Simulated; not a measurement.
# CHBe: results and run times by method

CHBe has 3 atoms, and is taken here as neutral and with spin multiplicity 2. A run at the B2PLYP/def2-QZVPP level (123 basis functions) needed 14 s, on 1 thread of an Arm Neoverse V2. Every run below took under a minute.

Neighbour distances: Be–C 1.62 Å, C–H 1.08 Å. The geometry need not be a minimum. Single points, computed with an electronic-structure code.

| Method | Basis | Energy (hartree) | Correlation energy (hartree) | Wall time | Hardware | Notes |
| --- | --- | --- | --- | --- | --- | --- |
| BLYP | def2-QZVPP (123 functions) | −53.26013 | – | 14 s | 1 thread, Arm Neoverse V2 | unrestricted |
| PBE | def2-QZVPP (123 functions) | −53.19079 | – | 10 s | 1 thread, Arm Neoverse V2 | unrestricted |
| B97M-V | def2-QZVPP (123 functions) | −53.29361 | – | 34 s | 1 thread, Arm Neoverse V2 | unrestricted |
| r²SCAN | def2-QZVPP (123 functions) | −53.24997 | – | 19 s | 1 thread, Arm Neoverse V2 | unrestricted |
| HF | def2-QZVPP (123 functions) | −52.97769 | – | 1.9 s | 1 thread, Arm Neoverse V2 | unrestricted |
| B3LYP | def2-QZVPP (123 functions) | −53.29083 | – | 8.0 s | 1 thread, Arm Neoverse V2 | unrestricted |
| PBE0 | def2-QZVPP (123 functions) | −53.20510 | – | 7.5 s | 1 thread, Arm Neoverse V2 | unrestricted |
| ωB97M-V | def2-QZVPP (123 functions) | −53.24747 | – | 23 s | 1 thread, Arm Neoverse V2 | unrestricted |
| B2PLYP | def2-QZVPP (123 functions) | −53.22707 | – | 14 s | 1 thread, Arm Neoverse V2 | 2 frozen orbitals; unrestricted |
| RPA@PBE | 6-31G (20 functions) | −53.07583 | −0.14142 | 2.5 s | 1 thread, Arm Neoverse V2 | 2 frozen orbitals; unrestricted |
| SC-NEVPT2(3,3) | 6-31G (20 functions) | −52.99487 | – | 0.30 s | 1 thread, Arm Neoverse V2 | frozen core; restricted open-shell |
| CCSD(T) | 6-31G (20 functions) | −53.02190 | −0.07779 | 0.18 s | 1 thread, AMD EPYC 9B45 (Zen 5) | 2 frozen orbitals; unrestricted; no search from other starts |
| CCSDT | def2-mTZVP (33 functions) | −53.08907 | −0.20603 | 13 s | 1 thread, Arm Neoverse V2 | no frozen orbitals; restricted open-shell; scalar-relativistic |
| CCSDT(Q) | 6-31G (20 functions) | −52.97728 | −0.13359 | 3.1 s | 1 thread, Arm Neoverse V2 | 2 frozen orbitals; restricted open-shell |
| CCSDTQ | 6-31G (20 functions) | −52.97723 | −0.13353 | 17 s | 1 thread, Arm Neoverse V2 | 2 frozen orbitals; restricted open-shell |
| full CI | 6-31G (20 functions) | −53.01385 | – | 12 s | 1 thread, Arm Neoverse V2 | 2 frozen orbitals; restricted open-shell |

No ratio to PBE/def2-QZVPP is drawn for the higher levels, because of different hardware or settings or searches for a lower state. ⟨S²⟩ of the unrestricted determinant reaches 1.77, against 0.75 for a pure spin state.

Another geometry was used too. Neighbour distances: Be–C 1.62 Å. No bond of normal length joins CBe and H, which come within 1.48 Å. The geometry need not be a minimum. Single points, computed with an electronic-structure code. Settings: unrestricted. Each one ran with 1 thread of an AMD EPYC 7B13 (Zen 3).

| Method | Basis | Energy (hartree) | Correlation energy (hartree) | Wall time | Notes |
| --- | --- | --- | --- | --- | --- |
| PBE | 6-31G (20 functions) | −53.11085 | – | 1.7 s |  |
| MP2 | STO-3G (11 functions) | −52.24547 | −0.03790 | 0.15 s | no frozen orbitals; scalar-relativistic |

No ratio is drawn from the two times, since the runs differ in settings. ⟨S²⟩ of the unrestricted determinant reaches 1.92, against 0.75 for a pure spin state.

The B2PLYP/def2-QZVPP run was launched with `dft run in.yaml --threads 1 --pin off --events-out ev --progress --plain --max-ram 2393MiB`.

Each time is the wall time of a single run on a shared host, where other jobs can slow it. The times of the program are those of a development build of December 2026. Unless noted, its times include a search for a lower state from other starts. Results belong to these settings; their convergence is not shown here.
